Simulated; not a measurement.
# C4H5NO at 2 levels of theory: results, times and hardware

C4H5NO (SMILES C=NC1=COC1) has 11 atoms, and is taken here as neutral and with spin multiplicity 1. A run at the r²SCAN-D4/def2-SVP level (109 basis functions) took 1.0 s, on 2 threads of an Intel Xeon Platinum 8375C (Ice Lake). Every run below took under ten seconds.

Neighbour distances: C–O 1.37 to 1.45 Å, C–N 1.27 to 1.35 Å, C–C 1.35 to 1.53 Å, C–H 1.07 to 1.09 Å. Single points, computed with an electronic-structure code. Hardware for each run: 2 threads of an Intel Xeon Platinum 8375C (Ice Lake).

| Method | Basis | Energy (hartree) | Wall time | Notes |
| --- | --- | --- | --- | --- |
| r²SCAN-D4 | def2-SVP (109 functions) | −284.93329 | 1.0 s | no search from other starts |
| HF | STO-3G (35 functions) | −279.98593 | 0.20 s |  |

No ratio is drawn from the two times, since the runs differ in settings.

The r²SCAN-D4/def2-SVP run was launched with `dft run input.yaml --threads 2 --pin off --max-ram 4350MiB --events-out events.jsonl --progress --plain --runs-dir runs`.

Each time is the wall time of a single run on a host shared with other jobs, which makes it rough. The program was a development build of December 2026, and later builds may differ in speed. Unless noted, its times include a search for a lower state from other starts. The results hold for the settings shown, and need not be converged.
